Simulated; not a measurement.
# Timings for C5H5FN2: r²SCAN, CCSD(T) and more

C5H5FN2 (SMILES CC=C1N=CN=C1F) has 13 atoms, and is taken here as neutral and with spin multiplicity 1. A run at the CCSD(T)/def2-SVP level (137 basis functions) took 73 s, on 2 threads of an Arm Neoverse V1. Every run below took under five minutes.

Neighbour distances: C–F 1.32 Å, C–N 1.29 to 1.41 Å, C–C 1.36 to 1.48 Å, C–H 1.09 to 1.10 Å. Single points, computed with an electronic-structure code. Each one ran with 2 threads of an Arm Neoverse V1.

| Method | Basis | Energy (hartree) | Correlation energy (hartree) | Wall time | Notes |
| --- | --- | --- | --- | --- | --- |
| MP2 | def2-TZVPP (318 functions) | −402.12614 | −1.42524 | 19 s | 8 frozen orbitals |
| CCSD(T) | def2-SVP (137 functions) | −401.47416 | −1.23881 | 73 s | 8 frozen orbitals |

No cost ratio is given, since the runs differ in settings.

Another geometry was used too. Neighbour distances: C–F 1.32 Å, C–N 1.29 to 1.39 Å, C–C 1.34 to 1.47 Å, C–H 1.07 to 1.09 Å. Single point, computed with an electronic-structure code. Settings: def2-SVP (137 functions); no search from other starts. r²SCAN-D4 took 3.9 s on 2 threads of an Arm Neoverse V1. Result: energy −402.33443 hartree, HOMO–LUMO gap 3.16 eV.

The CCSD(T)/def2-SVP run was launched with `dft run input.yaml --threads 2 --pin off --max-ram 5220MiB --events-out events.jsonl --progress --plain --runs-dir runs`.

Each time is the wall time of a single run on a shared host, where other jobs can slow it. The times of the program are those of a development build of December 2026. Unless noted, its times include a search for a lower state from other starts. Results belong to these settings; their convergence is not shown here.
